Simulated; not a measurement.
# How long does r²SCAN take for LaBi?

The system is a crystal of composition LaBi. A run at the r²SCAN level (2 atoms, 8×8×8 k mesh) finished in 10 s, on 2 threads of an Arm Neoverse V2. Every run below took under a minute.

Cell: 2 atoms, space group P-6m2, edges of 4.567, 4.567 and 4.199 Å, angles of 90°, 90° and 120°, 37.92 Å³ per atom. Single points with forces, stress and populations, run with an electronic-structure code. Settings: an 8×8×8 k mesh; no spin polarisation. Each run used 2 threads of an Arm Neoverse V2.

| Method | Basis | Gap (eV) | Pressure (GPa) | Wall time | Notes |
| --- | --- | --- | --- | --- | --- |
| LDA | PAW, 420 eV | 0.01 | −3.3 | 4.5 s |  |
| PBEsol | PAW, 420 eV | none | −2.1 | 4.4 s |  |
| r²SCAN | PAW, 500 eV | 0.07 | −0.2 | 10 s | also fields on a grid |

No ratio to LDA is drawn for r²SCAN, since the runs differ in settings.

The r²SCAN run was launched with `dft run input.yaml --threads 2 --pin off --max-ram 2662MiB --backend cpu --events-out ev --progress --plain --runs-dir out`.

Times are wall-clock times, each measured once on a host shared with other jobs, which makes it rough. The times of the program are those of a development build of December 2026. Gaps are read on the k mesh, which can miss the band edges. The results hold for the settings shown, and need not be converged.
